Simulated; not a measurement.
How long does r²SCAN take for YB2?

The system is a crystal of composition YB2. A run at the r²SCAN level (3 atoms, 6×6×6 k mesh) finished in 3.5 s, on 1 thread of an Arm Neoverse V1.

Cell: 3 atoms, space group I4/mmm, edges of 3.209, 3.209 and 4.503 Å, angles of 69.1°, 69.1° and 90°, 13.35 Å³ per atom. Single point with forces and stress, computed with an electronic-structure code. Settings: plane waves to 420 eV with PAW; a 6×6×6 k mesh; no spin polarisation. PBE took 1.2 s on 1 thread of an Arm Neoverse V1. Result: no gap, pressure 10.2 GPa, largest force 1.046 eV/Å.

The forces show that the atoms are well away from equilibrium.

Another cell: 3 atoms, space group I4/mmm, edges of 3.662, 3.662 and 4.025 Å, angles of 62.9°, 62.9° and 90°, 13.78 Å³ per atom. Single point with forces and stress, run with an electronic-structure code. Settings: plane waves to 500 eV with PAW; a 6×6×6 k mesh; no spin polarisation. r²SCAN took 3.5 s on 1 thread of an Arm Neoverse V1. Result: no gap, pressure 30.0 GPa, largest force 10.306 eV/Å.

The forces show that the atoms are well away from equilibrium.

The r²SCAN run was launched with:
    dft run input.yaml --threads 1 --pin off --max-ram 2560MiB --backend cpu --events-out ev --progress --plain --runs-dir out

Times are wall-clock times, each measured once on a shared host, where other jobs can slow it. The times of the program are those of a development build of December 2026. The results hold for the settings shown, and need not be converged.
